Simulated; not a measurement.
# How long does r²SCAN take for RhN2?

The system is a crystal of composition RhN2. A relaxation of cell and atoms at the r²SCAN level (6 atoms, 4×4×6 k mesh) took 41 s, on 1 thread of a virtual AMD Turin (Zen 5). Every run below took under five minutes.

Starting cell: 6 atoms, space group Pnnm, edges of 4.088, 4.918 and 2.835 Å, angles of 90°, 9.50 Å³ per atom. Relaxations of cell and atoms, computed with an electronic-structure code. Settings: no spin polarisation.
- PBE (plane waves to 420 eV with PAW; 10×8×14 mesh): 2.9 min on 1 thread of an Intel Xeon 6975P-C (Granite Rapids); relaxed volume 9.35 Å³/atom, no gap
- r²SCAN (plane waves to 500 eV with PAW; 4×4×6 mesh): 41 s on 1 thread of a virtual AMD Turin (Zen 5); relaxed volume 9.19 Å³/atom, no gap

No ratio is drawn from the two times, since the runs differ in hardware and settings.

The r²SCAN run was launched with `dft run input.yaml --threads 1 --pin off --max-ram 3072MiB --backend cpu --events-out ev --progress --plain --runs-dir out`.

Each time is the wall time of a single run on a shared host, where other jobs can slow it. The times of the program are those of a development build of December 2026. The results hold for the settings shown, and need not be converged.
